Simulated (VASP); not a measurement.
What LDA and r²SCAN cost for Cd3Sn

The system is a crystal of composition Cd3Sn. A run at the r²SCAN level (8 atoms, 3×4×4 k mesh) needed 4.5 min in VASP, with 1 MPI rank on an Intel Xeon 6975P-C (Granite Rapids). Every run below took under five minutes.

Cell: 8 atoms, space group Pmmn, edges of 6.303, 4.960 and 5.442 Å, angles of 90°, 21.26 Å³ per atom. Single points with forces and stress, computed with VASP 6.6.1. Settings: plane waves to 520 eV with PAW (Cd, Sn_d); a 3×4×4 k mesh; no spin polarisation. Each one ran with 1 MPI rank on an Intel Xeon 6975P-C (Granite Rapids).

Method  Gap (eV)  Pressure (GPa)  Largest force (eV/Å)  Wall time  Notes
LDA     none      2.7             0.154                 89 s
r²SCAN  none      7.8             0.145                 4.5 min    also fields on a grid

No cost ratio is given, since the runs differ in settings. The time of r²SCAN includes a first step with PBE, which took 70 s.

Each step of the r²SCAN run was launched with:
    mpirun -np 1 vasp_std > vasp.out

Each time is the wall time of a single run on a shared host, where other jobs can slow it. The results hold for the settings shown, and need not be converged.
